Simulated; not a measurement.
# What PBE and HSE06 cost for Ag2HgI4

The system is a crystal of composition Ag2HgI4. A run at the HSE06 level (7 atoms, 4×4×4 k mesh) finished in 1.9 min, on one NVIDIA H100 GPU and 2 threads of an AMD EPYC 7R13 (Zen 3). Every run below took under five minutes.

Cell: 7 atoms, space group I-4, edges of 7.910 Å, angles of 132.1°, 132.1° and 70.1°, 38.20 Å³ per atom. Single points with forces, stress and bands on a path, computed with an electronic-structure code. Settings: no spin polarisation.

| Method | Basis | k mesh | Gap (eV) | Pressure (GPa) | Largest force (eV/Å) | Wall time | Hardware | Notes |
| --- | --- | --- | --- | --- | --- | --- | --- | --- |
| PBE | PAW, 420 eV | 6×6×6 | 1.24 | 0.8 | 0.088 | 54 s | 2 threads, AMD EPYC 7R13 (Zen 3) |  |
| r²SCAN | PAW, 500 eV | 6×6×6 | 1.59 | 0.0 | 0.004 | 59 s | 2 threads, AMD EPYC 7R13 (Zen 3) | also fields on a grid |
| HSE06 | PAW, 420 eV | 4×4×4 | 2.22 | 0.3 | 0.108 | 1.9 min | 1 × NVIDIA H100 + 2 threads, AMD EPYC 7R13 (Zen 3) |  |
| PBE0 | PAW, 420 eV | 4×4×4 | 2.88 | 0.2 | 0.115 | 2.3 min | 1 × NVIDIA H100 + 2 threads, AMD EPYC 7R13 (Zen 3) |  |

No ratio to PBE is drawn for r²SCAN, HSE06 or PBE0, since the runs differ in hardware or settings.

Starting cell: 7 atoms, space group I-4, edges of 8.038 Å, angles of 132.1°, 132.1° and 70.1°, 40.09 Å³ per atom. Relaxation of cell and atoms, run with an electronic-structure code. Further output: fields on a grid. Settings: plane waves to 500 eV with PAW; a 6×6×6 k mesh; no spin polarisation. r²SCAN took 3.7 min on 2 threads of an AMD EPYC 7R13 (Zen 3). Result: relaxed volume 38.20 Å³/atom, gap 1.59 eV.

The r²SCAN (relaxation) run was launched with `dft run input.yaml --threads 2 --pin off --max-ram 18432MiB --backend cpu --events-out ev --progress --plain --runs-dir out`.

Times are wall-clock times, each measured once on a shared host, where other jobs can slow it. Other jobs may have used the GPU too. The times of the program are those of a development build of December 2026. Gaps are read on the k mesh, which can miss the band edges. Results belong to these settings; their convergence is not shown here.
